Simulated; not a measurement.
The cost of calculations on MoSe2

MoSe2 has 3 atoms, and is taken here as neutral and with spin multiplicity 1. A run at the CCSD(T)/def2-TZVPP level (152 basis functions) took 73 s, on 4 threads of an Arm Neoverse V1, building on an earlier run. Every run below took under five minutes.

Neighbour distances: Mo–Se 2.39 Å, Se–Se 2.37 Å. Single points, computed with an electronic-structure code. Settings: no search from other starts; core potential; started from an earlier run. Each one ran with 4 threads of an Arm Neoverse V1.

Method     Basis                       Energy (hartree)  Correlation energy (hartree)  HOMO–LUMO gap (eV)  Dipole (D)  Wall time  Notes
PBE-D4     def2-TZVP (136 functions)   −4870.57518       –                             –                   2.73        2.5 s      also forces
r²SCAN-D4  def2-TZVP (136 functions)   −4871.25889       –                             0.37                –           7.5 s
HF         def2-TZVP (136 functions)   −4867.16695       –                             7.25                –           5.0 s
HSE06-D4   def2-TZVP (136 functions)   −4870.68125       –                             1.71                –           8.0 s
PBE0-D4    def2-TZVP (136 functions)   −4870.67511       –                             2.50                –           7.0 s
CCSD(T)    def2-TZVPP (152 functions)  −4868.21202       −1.04229                      –                   –           73 s       18 frozen orbitals

No ratio to PBE-D4/def2-TZVP is drawn for the higher levels, since the runs differ in settings.

The CCSD(T)/def2-TZVPP run was launched with:
    dft run in.yaml --threads 4 --pin off --events-out ev --progress --plain --max-ram 3916MiB

Times are wall-clock times, each measured once on a host shared with other jobs, which makes it rough. The times of the program are those of a development build of December 2026. Results belong to these settings; their convergence is not shown here.
